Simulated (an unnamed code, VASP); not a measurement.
# Cd2SnSe3: PBEsol and r²SCAN

The system is a crystal of composition Cd2SnSe3. A relaxation of cell and atoms at the r²SCAN+rVV10 level (6 atoms, 6×6×6 k mesh) finished in 3.5 min in the unnamed code, on 2 threads of an Arm Neoverse V1.

Starting cell: 6 atoms, space group R-3m, edges of 6.719 Å, angles of 47.2°, 24.86 Å³ per atom. Relaxation of cell and atoms, run with the unnamed code. Settings: plane waves to 500 eV with PAW; a 6×6×6 k mesh; no spin polarisation. r²SCAN+rVV10 took 3.5 min on 2 threads of an Arm Neoverse V1. Result: relaxed volume 25.70 Å³/atom, no gap.

The cell is the same as at the start above. Single point with forces and stress, computed with VASP 6.6.1. Settings: plane waves to 520 eV with PAW (Cd, Se, Sn_d); a 4×4×4 k mesh; no spin polarisation. PBEsol result: no gap, pressure 0.2 GPa, largest force 0.007 eV/Å.

A busy host probably lengthened the run of PBEsol.

The r²SCAN+rVV10 run was launched with `dft run input.yaml --threads 2 --pin off --max-ram 2211MiB --backend cpu --events-out ev --progress --plain --runs-dir out`.

Each time is the wall time of a single run on a host shared with other jobs, which makes it rough. The unnamed code was a development build of December 2026, and later builds may differ in speed. The results hold for the settings shown, and need not be converged.
